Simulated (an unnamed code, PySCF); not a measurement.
Timings for SiBr4: PBE, CCSD(T) and more

SiBr4 (SMILES Br[Si](Br)(Br)Br) has 5 atoms, and is taken here as neutral and with spin multiplicity 1. A run at the CCSD(T)/def2-TZVPP level (234 basis functions) finished in 7.5 s in the unnamed code, on one NVIDIA H100 GPU and 2 threads of an AMD EPYC 7R13 (Zen 3).

Neighbour distances: Si–Br 2.19 Å. Single points, computed with the unnamed code.

Method     Basis                       Energy (hartree)  Correlation energy (hartree)  HOMO–LUMO gap (eV)  Wall time  Hardware                                            Notes
LDA        def2-TZVPP (234 functions)  −10570.95445      –                             4.78                2.7 s      2 threads, AMD EPYC 7R13 (Zen 3)
revPBE-D4  def2-TZVPP (234 functions)  −10585.39533      –                             4.94                3.8 s      2 threads, AMD EPYC 7R13 (Zen 3)
B97M-V     def2-TZVPP (234 functions)  −10584.39956      –                             5.69                17 s       2 threads, AMD EPYC 7R13 (Zen 3)
r²SCAN-D4  def2-TZVPP (234 functions)  −10586.24574      –                             5.51                11 s       2 threads, AMD EPYC 7R13 (Zen 3)                    also forces
HSE06-D4   def2-TZVPP (234 functions)  −10585.03720      –                             6.28                12 s       2 threads, AMD EPYC 7R13 (Zen 3)
LC-ωPBE    def2-TZVPP (234 functions)  −10584.80538      –                             12.02               6.5 s      2 threads, AMD EPYC 7R13 (Zen 3)
PBE0-D4    def2-TZVPP (234 functions)  −10585.02556      –                             7.05                11 s       2 threads, AMD EPYC 7R13 (Zen 3)
PBE-QIDH   def2-TZVPP (234 functions)  −10583.69899      –                             –                   15 s       2 threads, AMD EPYC 7R13 (Zen 3)                    41 frozen orbitals
MP2        def2-QZVPP (426 functions)  −10581.50778      −2.49531                      –                   9.0 s      1 × NVIDIA H100 + 2 threads, AMD EPYC 7R13 (Zen 3)  41 frozen orbitals
RPA@PBE    def2-TZVPP (234 functions)  −10580.51487      −1.78524                      –                   8.5 s      2 threads, AMD EPYC 7R13 (Zen 3)                    41 frozen orbitals
CCSD(T)    def2-TZVPP (234 functions)  −10580.07615      −1.26973                      –                   7.5 s      1 × NVIDIA H100 + 2 threads, AMD EPYC 7R13 (Zen 3)  41 frozen orbitals

At the same numerical settings on the same kind of machine, PBE0-D4/def2-TZVPP took about 4.1 times as long as LDA/def2-TZVPP, PBE-QIDH/def2-TZVPP about 5.4 times and RPA@PBE/def2-TZVPP about 3.2 times. No ratio to LDA/def2-TZVPP is drawn for r²SCAN-D4/def2-TZVPP, MP2/def2-QZVPP or CCSD(T)/def2-TZVPP, since the runs differ in hardware or settings.

Neighbour distances: Si–Br 2.19 Å. Single points, computed with PySCF 2.14.0. Settings: def2-TZVPP (234 functions); density fitting. Hardware for each run: 2 threads of an Intel Xeon 6975P-C (Granite Rapids).

Method     Energy (hartree)  Correlation energy (hartree)  HOMO–LUMO gap (eV)  Notes
PBE-D4     −10584.64208      –                             4.89
r²SCAN-D4  −10586.24528      –                             5.51
ωB97M-V    −10585.74093      –                             11.17
B2PLYP     −10584.53082      –                             –                   61 frozen orbitals
MP2        −10579.56035      −0.75420                      –                   61 frozen orbitals
CCSD(T)    −10579.64809      −0.84194                      –                   61 frozen orbitals

MP2 gives 90 % of the correlation energy of CCSD(T).

The CCSD(T)/def2-TZVPP (unnamed code) run was launched with:
    dft run in.yaml --threads 2 --pin off --events-out ev --progress --plain --max-ram 32768MiB --backend cuda --devices 0, --max-vram 18GiB

Each time is the wall time of a single run on a shared host, where other jobs can slow it. Other jobs may have used the GPU too. The unnamed code was a development build of December 2026, and later builds may differ in speed. Unless noted, its times include a search for a lower state from other starts. Results belong to these settings; their convergence is not shown here.
